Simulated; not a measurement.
How long does RPA@PBE take for Mo2S2?

Mo2S2 has 4 atoms, and is taken here with a charge of +1 and with spin multiplicity 4, which need not be its ground state. A run at the RPA@PBE/def2-TZVP level (154 basis functions) took 7.0 s, on 4 threads of an Arm Neoverse V2, building on an earlier run. Every run below took under five minutes.

Neighbour distances: Mo–Mo 2.55 Å, Mo–S 2.24 to 2.32 Å. Single points, run with an electronic-structure code. Settings: unrestricted; no search from other starts. Each run used 4 threads of an Arm Neoverse V2.

Method        Basis                      Energy (hartree)  Correlation energy (hartree)  Wall time  Notes
BLYP-D4       def2-TZVP (154 functions)  −932.59543        –                             9.0 s      core potential; started from an earlier run
PBE-D4        def2-TZVP (154 functions)  −932.35324        –                             8.5 s      core potential; started from an earlier run
r²SCAN-D4     def2-TZVP (154 functions)  −932.64191        –                             31 s       core potential; started from an earlier run
HF            STO-3G (72 functions)      −8658.27632       –                             6.0 s
CAM-B3LYP-D4  def2-TZVP (154 functions)  −932.50889        –                             14 s       core potential; started from an earlier run
PBE0-D4       def2-TZVP (154 functions)  −932.31769        –                             12 s       core potential; started from an earlier run
ωB97M-V       def2-TZVP (154 functions)  −932.36362        –                             81 s       core potential; started from an earlier run
MP2           def2-TZVP (154 functions)  −931.04166        −1.04395                      3.2 s      10 frozen orbitals; core potential; started from an earlier run
RPA@PBE       def2-TZVP (154 functions)  −931.51442        −1.68073                      7.0 s      10 frozen orbitals; core potential; started from an earlier run

No ratio to PBE-D4/def2-TZVP is drawn for the higher levels, because of a start from an earlier run. ⟨S²⟩ of the unrestricted determinant reaches 6.04, against 3.75 for a pure spin state.

The RPA@PBE/def2-TZVP run was launched with:
    dft run in.yaml --threads 4 --pin off --events-out ev --progress --plain --max-ram 3916MiB

Times are wall-clock times, each measured once on a host shared with other jobs, which makes it rough. The program was a development build of December 2026, and later builds may differ in speed. The results hold for the settings shown, and need not be converged.
